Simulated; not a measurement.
Zn2TeO at 3 levels of theory: results, times and hardware

The system is a crystal of composition Zn2TeO. A run at the HSE06 level (4 atoms, 4×4×2 k mesh) needed 16 s, on 4 threads of an Arm Neoverse V2. Every run below took under a minute.

Cell: 4 atoms, space group P-4m2, edges of 3.860, 3.860 and 5.037 Å, angles of 90°, 18.76 Å³ per atom. Single points with forces and stress, run with an electronic-structure code. Settings: no spin polarisation.

Method  Basis        k mesh  Gap (eV)  Pressure (GPa)  Largest force (eV/Å)  Wall time  Hardware                    Notes
PBE     PAW, 420 eV  6×6×6   none      2.8             0.016                 4.4 s      2 threads, Arm Neoverse V2  also bands on a path
r²SCAN  PAW, 500 eV  4×4×4   none      0.2             0.029                 2.9 s      4 threads, Arm Neoverse V2
HSE06   PAW, 420 eV  4×4×2   none      1.3             0.048                 16 s       4 threads, Arm Neoverse V2

No ratio to PBE is drawn for r²SCAN or HSE06, since the runs differ in hardware and settings.

The HSE06 run was launched with:
    dft run input.yaml --threads 4 --pin off --max-ram 3686MiB --backend cpu --events-out ev --progress --plain --runs-dir out

Times are wall-clock times, each measured once on a host shared with other jobs, which makes it rough. The times of the program are those of a development build of December 2026. The 4×4×2 mesh is coarse, and a denser one would cost more. The results hold for the settings shown, and need not be converged.
